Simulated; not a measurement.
# The cost of calculations on C2FLiS

C2FLiS (SMILES [Li][C]#CSF) has 5 atoms, and is taken here as neutral and with spin multiplicity 1. A run at the r²SCAN-D4/def2-SVP level (69 basis functions) finished in 2.1 s, on 1 thread of an Arm Neoverse V1. Every run below took under ten seconds.

Neighbour distances: S–F 1.69 Å, C–S 1.69 Å, C–C 1.22 Å, Li–C 1.85 Å. Single points, run with an electronic-structure code. Each one ran with 1 thread of an Arm Neoverse V1.

| Method | Basis | Energy (hartree) | Wall time | Notes |
| --- | --- | --- | --- | --- |
| r²SCAN-D4 | def2-SVP (69 functions) | −581.27967 | 2.1 s | no search from other starts |
| HF | STO-3G (29 functions) | −573.23161 | 0.14 s |  |

No ratio is drawn from the two times, since the runs differ in settings.

The r²SCAN-D4/def2-SVP run was launched with `dft run input.yaml --threads 1 --pin off --max-ram 2610MiB --events-out events.jsonl --progress --plain --runs-dir runs`.

Each time is the wall time of a single run on a host shared with other jobs, which makes it rough. The program was a development build of December 2026, and later builds may differ in speed. Unless noted, its times include a search for a lower state from other starts. The results hold for the settings shown, and need not be converged.
